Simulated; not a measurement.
Timings for C2H3SbSi: HF and r²SCAN

C2H3SbSi has 7 atoms, and is taken here as neutral and with spin multiplicity 1. A run at the r²SCAN-D4/def2-SVP level (87 basis functions) finished in 3.0 s, on 1 thread of an Intel Xeon Platinum 8259CL (Cascade Lake). Every run below took under ten seconds.

Neighbour distances include: Si–Sb 2.66 Å, C–Sb 2.15 Å, Si–C 1.91 Å, C–C 1.33 Å. Single points, run with an electronic-structure code. Each one ran with 1 thread of an Intel Xeon Platinum 8259CL (Cascade Lake).

Method     Basis                    Energy (hartree)  HOMO–LUMO gap (eV)  Wall time  Notes
r²SCAN-D4  def2-SVP (87 functions)  −607.52823        1.52                3.0 s      no search from other starts; core potential
HF         STO-3G (49 functions)    −6613.42997       –                   1.1 s

No ratio is drawn from the two times, since the runs differ in settings.

The r²SCAN-D4/def2-SVP run was launched with:
    dft run input.yaml --threads 1 --pin off --max-ram 2610MiB --events-out events.jsonl --progress --plain --runs-dir runs

Each time is the wall time of a single run on a host shared with other jobs, which makes it rough. The program was a development build of December 2026, and later builds may differ in speed. Unless noted, its times include a search for a lower state from other starts. The results hold for the settings shown, and need not be converged.
